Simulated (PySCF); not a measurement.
# CH4N at 5 levels of theory: results, times and hardware

CH4N has 6 atoms, and is taken here with a charge of −1 and with spin multiplicity 3, which need not be its ground state. A run at the CCSD(T)/ma-def2-TZVP level (94 basis functions) took 2.0 min in PySCF, on 1 thread of an Arm Neoverse V1. Every run below took under five minutes.

Neighbour distances: C–N 1.43 Å, N–H 1.03 Å, C–H 1.10 to 1.11 Å. Single points, computed with PySCF 2.14.0 (with in-house routines). Settings: ma-def2-TZVP (94 functions); unrestricted.

| Method | Energy (hartree) | Correlation energy (hartree) | Wall time | Hardware | Notes |
| --- | --- | --- | --- | --- | --- |
| BP86-D3(BJ) | −95.20920 | – | 2.2 s | 1 thread, Intel Xeon 6975P-C (Granite Rapids) | density fitting |
| HF | −94.58708 | – | 0.55 s | 1 thread, Arm Neoverse V1 | density fitting |
| PBE0-D3(BJ) | −95.08742 | – | 1.5 s | 1 thread, Intel Xeon 6975P-C (Granite Rapids) | density fitting |
| MP2 | −94.93829 | −0.35118 | 2.3 s | 1 thread, Arm Neoverse V1 | 2 frozen orbitals |
| CCSD(T) | −94.98367 | −0.39656 | 2.0 min | 1 thread, Arm Neoverse V1 | 2 frozen orbitals |

No ratio to BP86-D3(BJ) is drawn for PBE0-D3(BJ), MP2 or CCSD(T), because of different hardware or settings or a very short run. The highest filled level lies above zero in at least one run, where the extra charge is then held only by the finite basis. MP2 gives 89 % of the correlation energy of CCSD(T).

Each time is the wall time of a single run on a shared host, where other jobs can slow it. The results hold for the settings shown, and need not be converged.
